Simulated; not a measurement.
What PBE and HSE06 cost for HgO

The system is a crystal of composition HgO. A run at the HSE06 level (4 atoms, 6×6×2 k mesh) needed 25 s, on 4 threads of an Arm Neoverse N1. Every run below took under five minutes.

Cell: 4 atoms, space group P6_3/mmc, edges of 3.867, 3.867 and 5.220 Å, angles of 90°, 90° and 120°, 16.90 Å³ per atom. Single points with forces and stress, computed with an electronic-structure code. Settings: no spin polarisation.

Method  Basis        k mesh  Gap (eV)  Pressure (GPa)  Wall time  Hardware                    Notes
PBE     PAW, 420 eV  6×6×4   none      4.0             1.9 s      4 threads, Arm Neoverse N1
r²SCAN  PAW, 500 eV  6×6×4   none      0.0             3.7 s      2 threads, Arm Neoverse V2
HSE06   PAW, 420 eV  6×6×2   none      −0.5            25 s       4 threads, Arm Neoverse N1  also fields on a grid

No ratio to PBE is drawn for r²SCAN or HSE06, since the runs differ in hardware or settings.

Starting cell: 4 atoms, space group P6_3mc, edges of 3.343, 3.343 and 5.387 Å, angles of 90°, 90° and 120°, 13.04 Å³ per atom. Relaxation of cell and atoms, computed with an electronic-structure code. Settings: plane waves to 500 eV with PAW; a 6×6×4 k mesh; no spin polarisation. r²SCAN took 2.2 min on 1 thread of an Intel Xeon at 2.5 GHz (Skylake/Cascade Lake). Result: relaxed volume 17.34 Å³/atom, no gap.

The HSE06 run was launched with:
    dft run input.yaml --threads 4 --pin off --max-ram 3686MiB --backend cpu --events-out ev --progress --plain --runs-dir out

Each time is the wall time of a single run on a shared host, where other jobs can slow it. The program was a development build of December 2026, and later builds may differ in speed. The 6×6×2 mesh is coarse, and a denser one would cost more. Results belong to these settings; their convergence is not shown here.
